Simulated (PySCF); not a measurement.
# C7H11F at 3 levels of theory: results, times and hardware

C7H11F (SMILES FCC1CC2(CC2)C1) has 19 atoms, and is taken here as neutral and with spin multiplicity 1. An NMR calculation at the PBE0/pcSseg-1 level (191 basis functions) took 44 s in PySCF, on 1 thread of an Arm Neoverse N1. Every run below took under a minute.

Neighbour distances: C–F 1.38 Å, C–C 1.49 to 1.54 Å, C–H 1.08 to 1.10 Å. NMR calculations with field gradients, run with PySCF 2.14.0 (with in-house routines). Settings: density fitting. Hardware for each run: 1 thread of an Arm Neoverse N1.

| Method | Basis | Mean C shielding (ppm) | Mean H shielding (ppm) | HOMO–LUMO gap (eV) | Wall time | Notes |
| --- | --- | --- | --- | --- | --- | --- |
| LDA | pcSseg-1 (191 functions) | 147.5 | 29.08 | 7.14 | 26 s | continuum solvent, methanol |
| PBE0 | pcSseg-1 (191 functions) | 153.1 | 29.72 | 9.31 | 44 s |  |
| mPW1PW91 | STO-3G (51 functions) | 204.0 | 31.73 | 12.19 | 9.1 s |  |

No ratio to LDA/pcSseg-1 is drawn for PBE0/pcSseg-1 or mPW1PW91/STO-3G, since the runs differ in settings.

Times are wall-clock times, each measured once on a shared host, where other jobs can slow it. The results hold for the settings shown, and need not be converged.
